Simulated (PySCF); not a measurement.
# The cost of calculations on C8H8FO

C8H8FO (SMILES CC([O-])c1ccc(F)cc1) has 18 atoms, and is taken here with a charge of −1 and with spin multiplicity 1. An NMR calculation at the PBE0/pcSseg-1 level (210 basis functions) took 27 s in PySCF, on 1 thread of an Arm Neoverse V2. Every run below took under a minute.

Neighbour distances: C–F 1.36 Å, C–O 1.32 Å, C–C 1.39 to 1.56 Å, C–H 1.09 to 1.14 Å. NMR calculation, computed with PySCF 2.14.0 (with in-house routines). Settings: pcSseg-1 (210 functions); density fitting. PBE0 took 27 s on 1 thread of an Arm Neoverse V2. Result: mean C shielding 65.9 ppm, mean H shielding 26.53 ppm, HOMO–LUMO gap 3.59 eV.

The geometry is the same as above. Single point with fields on a grid, run with PySCF 2.14.0 (with in-house routines). Settings: ma-def2-SVP (220 functions); density fitting. ωB97X-D3(BJ) took 24 s on 1 thread of an Arm Neoverse V2. Result: energy −484.57645 hartree, HOMO–LUMO gap 7.31 eV.

Times are wall-clock times, each measured once on a host shared with other jobs, which makes it rough. Results belong to these settings; their convergence is not shown here.
